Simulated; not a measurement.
# What PBE and CCSDTQ cost for Ga2Al

Ga2Al has 3 atoms, and is taken here as neutral and with spin multiplicity 4, which need not be its ground state. A run at the CCSDTQ/cc-pVDZ level (72 basis functions) needed 92 s, on one NVIDIA H100 GPU and 2 threads of an AMD EPYC 7R13 (Zen 3).

Neighbour distances: Ga–Ga 2.56 Å, Ga–Al 2.56 to 3.00 Å. Single points, run with an electronic-structure code.

| Method | Basis | Energy (hartree) | Correlation energy (hartree) | Dipole (D) | Wall time | Hardware | Notes |
| --- | --- | --- | --- | --- | --- | --- | --- |
| PBE | cc-pVTZ (120 functions) | −4091.46456 | – | – | 3.3 s | 1 × NVIDIA H100 + 2 threads, AMD EPYC 7R13 (Zen 3) | unrestricted |
| r²SCAN | cc-pVTZ (120 functions) | −4092.12208 | – | 0.29 | 5.5 s | 1 × NVIDIA H100 + 2 threads, AMD EPYC 7R13 (Zen 3) | unrestricted; also forces |
| HF | cc-pVTZ (120 functions) | −4088.46448 | – | – | 21 s | 1 thread, AMD EPYC 7R13 (Zen 3) | unrestricted |
| B3LYP | cc-pVTZ (120 functions) | −4092.29377 | – | – | 3.5 s | 1 × NVIDIA H100 + 2 threads, AMD EPYC 7R13 (Zen 3) | unrestricted |
| PBE0 | cc-pVTZ (120 functions) | −4091.55764 | – | 0.21 | 2.4 s | 1 × NVIDIA H100 + 2 threads, AMD EPYC 7R13 (Zen 3) | unrestricted; also forces |
| r²SCAN0 | cc-pVTZ (120 functions) | −4092.06569 | – | – | 3.7 s | 1 × NVIDIA H100 + 2 threads, AMD EPYC 7R13 (Zen 3) | unrestricted |
| B2PLYP | cc-pVTZ (120 functions) | −4091.22712 | – | – | 2.6 s | 1 × NVIDIA H100 + 2 threads, AMD EPYC 7R13 (Zen 3) | 33 frozen orbitals; unrestricted |
| RPA@PBE | cc-pVTZ (120 functions) | −4088.74992 | −0.33260 | – | 7.5 s | 1 × NVIDIA H100 + 2 threads, AMD EPYC 7R13 (Zen 3) | 33 frozen orbitals; unrestricted |
| CCSD(T) | cc-pVTZ (120 functions) | −4088.66284 | −0.19836 | – | 20 s | 1 × NVIDIA H100 + 2 threads, AMD EPYC 7R13 (Zen 3) | 33 frozen orbitals; unrestricted; also forces |
| CCSDT(Q) | cc-pVTZ (120 functions) | −4088.66611 | −0.20163 | – | 28 s | 1 × NVIDIA H100 + 2 threads, AMD EPYC 7R13 (Zen 3) | 33 frozen orbitals; unrestricted |
| CCSDTQ | cc-pVDZ (72 functions) | −4088.49804 | −0.18690 | – | 92 s | 1 × NVIDIA H100 + 2 threads, AMD EPYC 7R13 (Zen 3) | 33 frozen orbitals; restricted open-shell |

No ratio to PBE/cc-pVTZ is drawn for the higher levels, because of different settings or searches for a lower state. CCSDT(Q)/cc-pVTZ lies 3.27 millihartree below CCSD(T)/cc-pVTZ.

The CCSDTQ/cc-pVDZ run was launched with `dft run in.yaml --threads 2 --pin off --events-out ev --progress --plain --max-ram 24576MiB --backend cuda --devices 0, --max-vram 18GiB`.

Each time is the wall time of a single run on a shared host, where other jobs can slow it. Other jobs may have used the GPU too. The times of the program are those of a development build of December 2026. Unless noted, its times include a search for a lower state from other starts. The results hold for the settings shown, and need not be converged.
